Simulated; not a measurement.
# Timings for PdB2: PBE and r²SCAN

The system is a crystal of composition PdB2. A run at the r²SCAN level (6 atoms, 12×12×4 k mesh) needed 9.2 s, on 1 thread of an Arm Neoverse V2.

Starting cell: 6 atoms, space group P6_3/mmc, edges of 2.960, 2.960 and 7.600 Å, angles of 90°, 90° and 120°, 9.61 Å³ per atom. Relaxation of cell and atoms, run with an electronic-structure code. Settings: plane waves to 420 eV with PAW; a 6×6×2 k mesh; no spin polarisation. PBE took 7.8 s on 1 thread of an Arm Neoverse V2. Result: relaxed volume 9.76 Å³/atom, no gap.

Another cell: 6 atoms, space group P6_3/mmc, edges of 2.973, 2.973 and 7.644 Å, angles of 90°, 90° and 120°, 9.75 Å³ per atom. Single point with forces and stress, run with an electronic-structure code. Settings: plane waves to 500 eV with PAW; a 12×12×4 k mesh; no spin polarisation. r²SCAN took 9.2 s on 1 thread of an Arm Neoverse V2. Result: no gap, pressure −2.1 GPa, largest force 0.077 eV/Å.

The r²SCAN run was launched with `dft run input.yaml --threads 1 --pin off --max-ram 2560MiB --backend cpu --events-out ev --progress --plain --runs-dir out`.

Each time is the wall time of a single run on a host shared with other jobs, which makes it rough. The program was a development build of December 2026, and later builds may differ in speed. The results hold for the settings shown, and need not be converged.
